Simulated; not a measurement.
# C3H5Cl2 at 2 levels of theory: results, times and hardware

C3H5Cl2 (SMILES C[Cl+][CH+][CH-]Cl) has 10 atoms, and is taken here with a charge of +1 and with spin multiplicity 1. A run at the r²SCAN-D4/def2-SVP level (103 basis functions) finished in 2.0 s, on 2 threads of an Arm Neoverse V1. Every run below took under ten seconds.

Neighbour distances: C–Cl 1.69 to 1.78 Å, C–C 1.33 Å, C–H 1.08 to 1.09 Å. Single points, run with an electronic-structure code. Each one ran with 2 threads of an Arm Neoverse V1.
- r²SCAN-D4 (def2-SVP, 103 functions; no search from other starts): 2.0 s; energy −1036.85079 hartree
- HF (STO-3G, 38 functions): 0.16 s; energy −1023.93165 hartree

No cost ratio is given, since the runs differ in settings.

The r²SCAN-D4/def2-SVP run was launched with `dft run input.yaml --threads 2 --pin off --max-ram 4350MiB --events-out events.jsonl --progress --plain --runs-dir runs`.

Times are wall-clock times, each measured once on a host shared with other jobs, which makes it rough. The program was a development build of December 2026, and later builds may differ in speed. Unless noted, its times include a search for a lower state from other starts. Results belong to these settings; their convergence is not shown here.
